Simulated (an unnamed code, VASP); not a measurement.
# What PBE and r²SCAN cost for W2NiB2

The system is a crystal of composition W2NiB2. A run at the r²SCAN level (5 atoms, 8×8×8 k mesh) needed 8.5 min in VASP, with 1 MPI rank on an AMD EPYC (Zen 5).

Starting cell: 5 atoms, space group Immm, edges of 4.494 Å, angles of 138.4°, 119.2° and 76.4°, 10.26 Å³ per atom. Relaxation of the atoms, run with the unnamed code. Settings: plane waves to 420 eV with PAW; a 14×14×14 k mesh; no spin polarisation; PBE. Result: no gap.

Another cell: 5 atoms, space group Immm, edges of 3.166, 4.474 and 4.474 Å, angles of 76.3°, 110.7° and 69.3°, 10.09 Å³ per atom. Single point with forces and stress, run with VASP 6.6.1. Settings: plane waves to 660 eV with PAW (B, Ni, W_sv); an 8×8×8 k mesh; no spin polarisation. r²SCAN took 8.5 min with 1 MPI rank on an AMD EPYC (Zen 5). Result: no gap, pressure 6.3 GPa, largest force 0.375 eV/Å.

The time of r²SCAN includes a first step with PBE, which took 2.4 min.

Each step of the r²SCAN run was launched with `mpirun -np 1 vasp_std > vasp.out`.

Times are wall-clock times, each measured once on a host shared with other jobs, which makes it rough. The results hold for the settings shown, and need not be converged.
